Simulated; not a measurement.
# What PBEsol and B97 cost for C8H20O2Si

C8H20O2Si (SMILES CC(C)(C)O[SiH2]OC(C)(C)C) has 31 atoms, and is taken here as neutral and with spin multiplicity 3, which need not be its ground state. A run at the B97/aug-cc-pVTZ level (970 basis functions) finished in 88 s, on one NVIDIA H100 GPU and 11 threads of an AMD EPYC 7R13 (Zen 3). Every run below took under five minutes.

Neighbour distances include: Si–O 1.63 to 1.67 Å, C–O 1.47 to 1.52 Å, C–C 1.45 to 1.55 Å, Si–H 1.48 Å. The geometry need not be a minimum. Single point with forces, computed with an electronic-structure code. Settings: aug-cc-pVTZ (970 functions); restricted open-shell. B97 took 88 s on one NVIDIA H100 GPU and 11 threads of an AMD EPYC 7R13 (Zen 3). Result: energy −756.62238 hartree, dipole 3.28 D.

Another geometry was used too. Neighbour distances include: Si–O 1.61 to 1.66 Å, C–O 1.41 to 1.50 Å, C–C 1.44 to 1.56 Å, Si–H 1.46 to 1.52 Å. The geometry need not be a minimum. Single point with forces, computed with an electronic-structure code. Settings: aug-cc-pVDZ (437 functions); restricted open-shell. PBEsol took 17 s on one NVIDIA H100 GPU and 11 threads of an AMD EPYC 7R13 (Zen 3). Result: energy −753.49284 hartree, dipole 2.04 D.

The B97/aug-cc-pVTZ run was launched with `dft run in.yaml --threads 11 --pin off --events-out ev --progress --plain --max-ram 174080MiB --backend cuda --devices 0, --max-vram 75GiB`.

Times are wall-clock times, each measured once on a shared host, where other jobs can slow it. The program was a development build of December 2026, and later builds may differ in speed. Unless noted, its times include a search for a lower state from other starts. The results hold for the settings shown, and need not be converged.
